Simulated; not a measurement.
# What PBE and PBE0 cost for C4H8F8Si4

C4H8F8Si4 has 24 atoms, and is taken here as neutral and with spin multiplicity 3, which need not be its ground state. A run at the PBE0-D4/def2-TZVP level (568 basis functions) took 11 s, on one NVIDIA H100 GPU and 2 threads of an AMD EPYC 7R13 (Zen 3).

Neighbour distances: Si–F 1.62 to 1.63 Å, Si–C 1.85 to 1.86 Å, C–H 1.10 to 1.11 Å. Single points, run with an electronic-structure code. Settings: def2-TZVP (568 functions); unrestricted; no search from other starts; density fitting. Each one ran with one NVIDIA H100 GPU and 2 threads of an AMD EPYC 7R13 (Zen 3).

| Method | Energy (hartree) | Wall time | Notes |
| --- | --- | --- | --- |
| PBE-D4 | −2113.32900 | 6.5 s | started from an earlier run |
| r²SCAN-D4 | −2114.36008 | 9.0 s | started from an earlier run |
| PBE0-D4 | −2113.42956 | 11 s |  |

No ratio to PBE-D4 is drawn for r²SCAN-D4 or PBE0-D4, because of different settings or a start from an earlier run.

The PBE0-D4 run was launched with `dft run in.yaml --threads 2 --pin off --events-out ev --progress --plain --max-ram 32768MiB --backend cuda --devices 0, --max-vram 18GiB`.

Each time is the wall time of a single run on a host shared with other jobs, which makes it rough. Other jobs may have used the GPU too. The times of the program are those of a development build of December 2026. The results hold for the settings shown, and need not be converged.
